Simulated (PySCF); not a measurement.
# LaNH6S3 at 2 levels of theory: results, times and hardware

LaNH6S3 has 11 atoms, and is taken here as neutral and with spin multiplicity 1. A run at the M06-L level (131 basis functions) took 9.6 s in PySCF, on 4 threads of an Arm Neoverse V1, building on an earlier run.

Neighbour distances: La–S 2.74 Å, La–N 2.64 Å, S–H 1.35 Å, N–H 1.02 Å. Single points with forces, computed with PySCF 2.14.0. Settings: La lcecp-1-SVP with ECP46, S def2-SVP, H def2-SVP, N def2-SVP (131 functions); density fitting; started from an earlier run. Each one ran with 4 threads of an Arm Neoverse V1.

| Method | Energy (hartree) | HOMO–LUMO gap (eV) | Dipole (D) | Wall time |
| --- | --- | --- | --- | --- |
| BLYP | −1284.22583 | 3.75 | 4.55 | 6.5 s |
| M06-L | −1284.30851 | 4.66 | 4.44 | 9.6 s |

No cost ratio is given, because of a start from an earlier run.

The M06-L run was launched with `OMP_NUM_THREADS=4 python run.py`.

Times are wall-clock times, each measured once on a host shared with other jobs, which makes it rough. The results hold for the settings shown, and need not be converged.
